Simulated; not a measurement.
What PBE and CCSD(T) cost for Be3Te2

Be3Te2 has 5 atoms, and is taken here with a charge of +1 and with spin multiplicity 2. A run at the CCSD(T)/def2-SVP level (79 basis functions) finished in 6.0 s, on 4 threads of an Arm Neoverse V2, building on an earlier run. Every run below took under a minute.

Neighbour distances: Be–Te 2.36 Å, Be–Be 2.32 Å. Single points, computed with an electronic-structure code. Settings: unrestricted; no search from other starts. Hardware for each run: 4 threads of an Arm Neoverse V2.

Method     Basis                      Energy (hartree)  Correlation energy (hartree)  Wall time  Notes
PBE-D4     def2-TZVP (157 functions)  −580.01892        –                             2.4 s      core potential; started from an earlier run
revPBE-D4  def2-TZVP (157 functions)  −580.21555        –                             2.6 s      core potential; started from an earlier run
r²SCAN-D4  def2-TZVP (157 functions)  −580.29957        –                             6.5 s      core potential; started from an earlier run
HF         STO-3G (69 functions)      −13137.53914      –                             1.4 s
B3LYP-D4   def2-TZVP (157 functions)  −580.30064        –                             3.7 s      core potential; started from an earlier run
PBE0-D4    def2-TZVP (157 functions)  −580.06567        –                             4.1 s      core potential; started from an earlier run; also forces
ωB97X-V    def2-TZVP (157 functions)  −580.04832        –                             26 s       core potential; started from an earlier run
PBE-QIDH   def2-TZVP (157 functions)  −579.73582        –                             6.0 s      8 frozen orbitals; core potential; started from an earlier run
MP2        def2-TZVP (157 functions)  −578.85298        −1.11258                      4.3 s      8 frozen orbitals; core potential; started from an earlier run
RPA@PBE    def2-TZVP (157 functions)  −579.21512        −1.51455                      5.5 s      8 frozen orbitals; core potential; started from an earlier run
CCSD(T)    def2-SVP (79 functions)    −578.01207        −0.34793                      6.0 s      8 frozen orbitals; core potential; started from an earlier run

No ratio to PBE-D4/def2-TZVP is drawn for the higher levels, because of different settings or a start from an earlier run.

The CCSD(T)/def2-SVP run was launched with:
    dft run in.yaml --threads 4 --pin off --events-out ev --progress --plain --max-ram 3916MiB

Each time is the wall time of a single run on a host shared with other jobs, which makes it rough. The times of the program are those of a development build of December 2026. Results belong to these settings; their convergence is not shown here.
